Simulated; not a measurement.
# The cost of calculations on CH4NSi

CH4NSi has 7 atoms, and is taken here with a charge of +1 and with spin multiplicity 1. A run at the r²SCAN-D4/def2-SVP level (66 basis functions) took 2.7 s, on 1 thread of an AMD EPYC (Zen 3).

Neighbour distances: Si–N 1.71 Å, C–N 1.18 Å, Si–H 1.45 Å. No bond of normal length joins CH2NSi, H and H, which come within 0.83 Å. Single points, computed with an electronic-structure code. Each run used 1 thread of an AMD EPYC (Zen 3).
- r²SCAN-D4 (def2-SVP, 66 functions; no search from other starts): 2.7 s; energy −384.08652 hartree
- HF (STO-3G, 23 functions): 0.46 s; energy −378.73918 hartree

No ratio is drawn from the two times, since the runs differ in settings.

The r²SCAN-D4/def2-SVP run was launched with `dft run input.yaml --threads 1 --pin off --max-ram 2610MiB --events-out events.jsonl --progress --plain --runs-dir runs`.

Each time is the wall time of a single run on a host shared with other jobs, which makes it rough. The program was a development build of December 2026, and later builds may differ in speed. Unless noted, its times include a search for a lower state from other starts. The results hold for the settings shown, and need not be converged.
